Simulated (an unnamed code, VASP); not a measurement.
The cost of calculations on Ge2

The system is a sheet of composition Ge2. A run at the HSE06 level (2 atoms, 6×6×1 k mesh) took 19 s in the unnamed code, on 4 threads of an Intel Xeon Platinum 8559C (Emerald Rapids).

Cell: 2 atoms, edges of 3.977, 3.977 and 16.661 Å, angles of 90°, 90° and 120°. Single points with fields on a grid, computed with the unnamed code. Settings: no spin polarisation. Each one ran with 4 threads of an Intel Xeon Platinum 8559C (Emerald Rapids).

Method  Basis                         k mesh   Gap (eV)  Largest force (eV/Å)  Wall time  Notes
PBEsol  PAW (an earlier set), 420 eV  12×12×1  none      0.003                 2.4 s      also forces
r²SCAN  PAW (an earlier set), 500 eV  12×12×1  none      0.113                 5.1 s      also forces
HSE06   PAW (an earlier set), 420 eV  6×6×1    none      –                     19 s
PBE0    PAW (an earlier set), 420 eV  6×6×1    0.47      –                     36 s

No ratio to PBEsol is drawn for r²SCAN, HSE06 or PBE0, since the runs differ in settings.

The cell is the same as above. Single points with forces and stress, run with VASP 6.6.1. Settings: no spin polarisation.

Method  Basis               k mesh   Gap (eV)  Largest force (eV/Å)  Notes
PBEsol  PAW (Ge_d), 410 eV  12×12×1  none      0.006
r²SCAN  PAW (Ge_d), 450 eV  12×12×1  none      0.083
HSE06   PAW (Ge_d), 410 eV  6×6×1    none      0.038                 also fields on a grid

Another structure of this composition, at the start: 2 atoms, edges of 4.030, 4.030 and 14.680 Å, angles of 90°, 90° and 120°. Relaxations of the atoms and part of the cell, computed with the unnamed code. Further output: fields on a grid. Settings: a 12×12×1 k mesh; no spin polarisation. Each run used 4 threads of an Intel Xeon 6975P-C (Granite Rapids).

Method        Basis                         Gap (eV)  Wall time
PBE           PAW (an earlier set), 420 eV  none      11 s
r²SCAN+rVV10  PAW (an earlier set), 500 eV  none      53 s

No cost ratio is given, since the runs differ in settings.

The HSE06 (unnamed code) run was launched with:
    dft run input.yaml --threads 4 --pin off --max-ram 12288MiB --backend cpu --events-out ev --progress --plain --runs-dir out

Each time is the wall time of a single run on a host shared with other jobs, which makes it rough. The unnamed code was a development build of December 2026, and later builds may differ in speed. Gaps are read on the k mesh, which can miss the band edges. The results hold for the settings shown, and need not be converged.
